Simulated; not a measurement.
Timings for ZrH2Se2F2: PBE, MP2 and more

ZrH2Se2F2 has 7 atoms, and is taken here with a charge of +1 and with spin multiplicity 2. A run at the MP2/def2-QZVPP level (433 basis functions) took 13 s, on one NVIDIA H100 GPU and 1 thread of an AMD EPYC 7R13 (Zen 3).

Neighbour distances: Zr–Se 2.57 Å, Zr–F 1.89 Å, Se–H 1.48 Å. The geometry need not be a minimum. Single points, computed with an electronic-structure code. Settings: unrestricted; core potential.

Method   Basis                       Energy (hartree)  Correlation energy (hartree)  Wall time  Hardware                                           Notes
PBE      def2-SVP (133 functions)    −5049.35267       –                             16 s       1 thread, AMD EPYC 7R13 (Zen 3)
r²SCAN   def2-SVP (133 functions)    −5050.17200       –                             36 s       1 thread, AMD EPYC 7R13 (Zen 3)
B3LYP    def2-SVP (133 functions)    −5050.31914       –                             15 s       1 thread, AMD EPYC 7R13 (Zen 3)
PBE0     def2-SVP (133 functions)    −5049.45907       –                             17 s       1 thread, AMD EPYC 7R13 (Zen 3)
ωB97M-V  def2-SVP (133 functions)    −5049.81388       –                             1.7 min    1 thread, AMD EPYC 7R13 (Zen 3)
B2PLYP   def2-SVP (133 functions)    −5049.07015       –                             36 s       1 thread, AMD EPYC 7R13 (Zen 3)                    34 frozen orbitals
MP2      def2-QZVPP (433 functions)  −5047.40425       −0.98787                      13 s       1 × NVIDIA H100 + 1 thread, AMD EPYC 7R13 (Zen 3)  34 frozen orbitals

No ratio to PBE/def2-SVP is drawn for the higher levels, because of different hardware or settings or searches for a lower state.

The MP2/def2-QZVPP run was launched with:
    dft run in.yaml --threads 1 --pin off --events-out ev --progress --plain --max-ram 15360MiB --backend cuda --devices 0, --max-vram 18GiB

Times are wall-clock times, each measured once on a host shared with other jobs, which makes it rough. Other jobs may have used the GPU too. The times of the program are those of a development build of December 2026. Unless noted, its times include a search for a lower state from other starts. Results belong to these settings; their convergence is not shown here.
